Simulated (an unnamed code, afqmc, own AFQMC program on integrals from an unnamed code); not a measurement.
How long does CCSDT(Q) take for ZnH?

ZnH has 2 atoms, and is taken here as neutral and with spin multiplicity 4, which need not be its ground state. A run at the CCSDT(Q)/def2-TZVP level (54 basis functions) took 9.0 s in the unnamed code, on one NVIDIA H100 GPU and 1 thread of an AMD EPYC 7R13 (Zen 3).

No bond of normal length joins Zn and H, which come within 3.99 Å. Single points, run with the unnamed code. Settings: unrestricted.

Method    Basis                       Energy (hartree)  Correlation energy (hartree)  Wall time  Hardware                                           Notes
PBE       def2-TZVP (54 functions)    −1779.48075       –                             2.8 s      1 thread, AMD EPYC 7R13 (Zen 3)
r²SCAN    def2-TZVP (54 functions)    −1779.73635       –                             6.5 s      1 thread, AMD EPYC 7R13 (Zen 3)
B3LYP     def2-TZVP (54 functions)    −1779.80376       –                             3.4 s      1 thread, AMD EPYC 7R13 (Zen 3)
PBE0      def2-TZVP (54 functions)    −1779.50744       –                             3.7 s      1 thread, AMD EPYC 7R13 (Zen 3)
ωB97M-V   def2-TZVP (54 functions)    −1779.64574       –                             7.0 s      1 thread, AMD EPYC 7R13 (Zen 3)
B2PLYP    def2-TZVP (54 functions)    −1779.44744       –                             2.1 s      1 thread, AMD EPYC 7R13 (Zen 3)                    9 frozen orbitals
CCSD(T)   def2-TZVPP (78 functions)   −1778.63234       −0.42065                      15 s       1 × NVIDIA H100 + 1 thread, AMD EPYC 7R13 (Zen 3)  9 frozen orbitals
CCSD(T)   def2-QZVPP (130 functions)  −1778.70525       −0.45233                      14 s       1 × NVIDIA H100 + 1 thread, AMD EPYC 7R13 (Zen 3)  9 frozen orbitals
CCSDT(Q)  def2-TZVP (54 functions)    −1778.55535       −0.34369                      9.0 s      1 × NVIDIA H100 + 1 thread, AMD EPYC 7R13 (Zen 3)  9 frozen orbitals

No ratio to PBE/def2-TZVP is drawn for the higher levels, because of different hardware or settings or searches for a lower state.

The geometry is the same as above. Single point, run with afqmc (an in-house AFQMC program). Settings: def2-TZVP (54 functions); unrestricted; 13 correlated electrons; integrals made beforehand. AFQMC/HF (phaseless, with the HF trial state; statistical error 1.01 millihartree) result: energy −1778.55535 hartree.

The CCSDT(Q)/def2-TZVP run was launched with:
    dft run in.yaml --threads 1 --pin off --events-out ev --progress --plain --max-ram 24576MiB --backend cuda --devices 0, --max-vram 18GiB

Each time is the wall time of a single run on a shared host, where other jobs can slow it. Other jobs may have used the GPU too. The unnamed code was a development build of December 2026, and later builds may differ in speed. Unless noted, its times include a search for a lower state from other starts. The results hold for the settings shown, and need not be converged.
